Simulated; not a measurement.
W3O8: results and run times by method

W3O8 has 11 atoms, and is taken here as neutral and with spin multiplicity 3, which need not be its ground state. A run at the PBE0-D4/def2-TZVP level (368 basis functions) took 41 s, on 4 threads of an Arm Neoverse V2, building on an earlier run. Every run below took under a minute.

Neighbour distances: W–W 3.53 to 3.57 Å, W–O 1.71 to 1.94 Å. Single points, run with an electronic-structure code. Settings: def2-TZVP (368 functions); unrestricted; no search from other starts; core potential; started from an earlier run. Hardware for each run: 4 threads of an Arm Neoverse V2.

Method     Energy (hartree)  Wall time
PBE-D4     −803.45139        15 s
revPBE-D4  −803.97140        15 s
r²SCAN-D4  −803.73396        32 s
PBE0-D4    −803.19187        41 s

No ratio to PBE-D4 is drawn for r²SCAN-D4 or PBE0-D4, because of a start from an earlier run.

The PBE0-D4 run was launched with:
    dft run in.yaml --threads 4 --pin off --events-out ev --progress --plain --max-ram 6963MiB

Times are wall-clock times, each measured once on a shared host, where other jobs can slow it. The times of the program are those of a development build of December 2026. The results hold for the settings shown, and need not be converged.
